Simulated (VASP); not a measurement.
# Ti3N3O at 3 levels of theory: results, times and hardware

The system is a supercell of composition Ti3N3O. A relaxation of cell and atoms at the r²SCAN level (7 atoms, 8×8×8 k mesh) needed 21 min in VASP, with 1 MPI rank on an Intel Xeon.

Starting cell: 7 atoms, edges of 4.240 Å, angles of 90°, 10.89 Å³ per atom. Relaxations of cell and atoms, computed with VASP 6.6.1. Settings: no spin polarisation.

| Method | Basis | k mesh | Relaxed volume (Å³/atom) | Gap (eV) | Wall time | Hardware |
| --- | --- | --- | --- | --- | --- | --- |
| LDA | PAW (N, O, Ti_sv), 600 eV | 10×10×10 | 9.71 | none | 15 min | 4 MPI ranks, Intel Xeon Platinum 8488C (Sapphire Rapids) |
| PBE | PAW (N, O, Ti_sv), 600 eV | 10×10×10 | 10.23 | none | 2.0 min | 4 MPI ranks, Intel Xeon Platinum 8559C (Emerald Rapids) |
| r²SCAN | PAW (N, O, Ti_sv), 660 eV | 8×8×8 | 10.13 | none | 21 min | 1 MPI rank, Intel Xeon |

No ratio to PBE is drawn for r²SCAN, since the runs differ in hardware and settings. The time of r²SCAN includes a first relaxation with PBE, which took 4.4 min.

Each step of the r²SCAN run was launched with `mpirun -np 1 vasp_std > vasp.out`.

Each time is the wall time of a single run on a shared host, where other jobs can slow it. The results hold for the settings shown, and need not be converged.
